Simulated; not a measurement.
AlSi2H6O2Cl at 2 levels of theory: results, times and hardware

AlSi2H6O2Cl has 12 atoms, and is taken here with a charge of −1 and with spin multiplicity 2. A run at the PBE0/def2-SVPD level (193 basis functions) needed 13 s, on 2 threads of an Arm Neoverse V1. Every run below took under a minute.

Neighbour distances: Al–Cl 2.08 Å, Si–O 1.65 Å, Al–O 1.68 Å, Si–H 1.49 Å. Single point, computed with an electronic-structure code. Settings: def2-SVPD (193 functions); unrestricted; no search from other starts. PBE0 took 13 s on 2 threads of an Arm Neoverse V1. Result: energy −1434.74948 hartree.

Another geometry was used too. Neighbour distances: Al–Cl 2.08 Å, Si–O 1.63 Å, Al–O 1.66 Å, Si–H 1.49 Å. Single point, run with an electronic-structure code. Settings: cc-pVDZ (130 functions); unrestricted. revPBE took 4.0 s on 4 threads of an Arm Neoverse V1. Result: energy −1435.55164 hartree.

The PBE0/def2-SVPD run was launched with:
    dft run input.yaml --threads 2 --pin off --max-ram 6090MiB --events-out events.jsonl --progress --plain --runs-dir runs

Times are wall-clock times, each measured once on a shared host, where other jobs can slow it. The times of the program are those of a development build of December 2026. Unless noted, its times include a search for a lower state from other starts. Results belong to these settings; their convergence is not shown here.
